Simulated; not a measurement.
# NaO at 2 levels of theory: results, times and hardware

The system is a crystal of composition NaO. A relaxation of cell and atoms at the r²SCAN level (12 atoms, 6×6×6 k mesh) needed 3.3 min, on 1 thread of an Arm Neoverse V1. Every run below took under five minutes.

Starting cell: 12 atoms, space group P-62m, edges of 6.272, 6.272 and 4.507 Å, angles of 90°, 90° and 120°, 12.80 Å³ per atom. Relaxations of cell and atoms, run with an electronic-structure code. Settings: a 6×6×6 k mesh; no spin polarisation.

| Method | Basis | Relaxed volume (Å³/atom) | Gap (eV) | Wall time | Hardware |
| --- | --- | --- | --- | --- | --- |
| PBE | PAW, 420 eV | 12.81 | 1.82 | 54 s | 1 thread, Arm Neoverse V2 |
| r²SCAN | PAW, 500 eV | 12.13 | 2.50 | 3.3 min | 1 thread, Arm Neoverse V1 |

No cost ratio is given, since the runs differ in hardware and settings.

The r²SCAN run was launched with `dft run input.yaml --threads 1 --pin off --max-ram 2560MiB --backend cpu --events-out ev --progress --plain --runs-dir out`.

Times are wall-clock times, each measured once on a shared host, where other jobs can slow it. The times of the program are those of a development build of December 2026. Gaps are read on the k mesh, which can miss the band edges. Results belong to these settings; their convergence is not shown here.
